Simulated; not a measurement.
# GeSiF2: results and run times by method

GeSiF2 (SMILES F[Si](F)=[Ge]) has 4 atoms, and is taken here as neutral and with spin multiplicity 3, which need not be its ground state. A run at the CCSD(T)/def2-TZVPP level (152 basis functions) took 96 s, on 1 thread of an Intel Xeon Platinum 8259CL (Cascade Lake). Every run below took under five minutes.

Neighbour distances: Ge–Si 2.33 Å, Si–F 1.62 Å. Single points, run with an electronic-structure code. Settings: unrestricted. Hardware for each run: 1 thread of an Intel Xeon Platinum 8259CL (Cascade Lake).
- PBE0 (def2-TZVPD, 177 functions; also forces): 16 s; energy −2565.77499 hartree, dipole 1.04 D
- CCSD(T) (def2-TZVPP, 152 functions; 16 frozen orbitals): 96 s; energy −2564.19828 hartree, correlation energy −0.84013 hartree

No ratio is drawn from the two times, since the runs differ in settings.

Another geometry was used too. Neighbour distances: Ge–Si 2.25 Å, Si–F 1.62 Å. Single point, run with an electronic-structure code. Settings: def2-SVP (78 functions); unrestricted; no search from other starts. r²SCAN-D4 took 3.6 s on 1 thread of an Intel Xeon Platinum 8259CL (Cascade Lake). Result: energy −2565.60240 hartree.

The CCSD(T)/def2-TZVPP run was launched with `dft run input.yaml --threads 1 --pin off --max-ram 2610MiB --events-out events.jsonl --progress --plain --runs-dir runs`.

Times are wall-clock times, each measured once on a host shared with other jobs, which makes it rough. The program was a development build of December 2026, and later builds may differ in speed. Unless noted, its times include a search for a lower state from other starts. The results hold for the settings shown, and need not be converged.
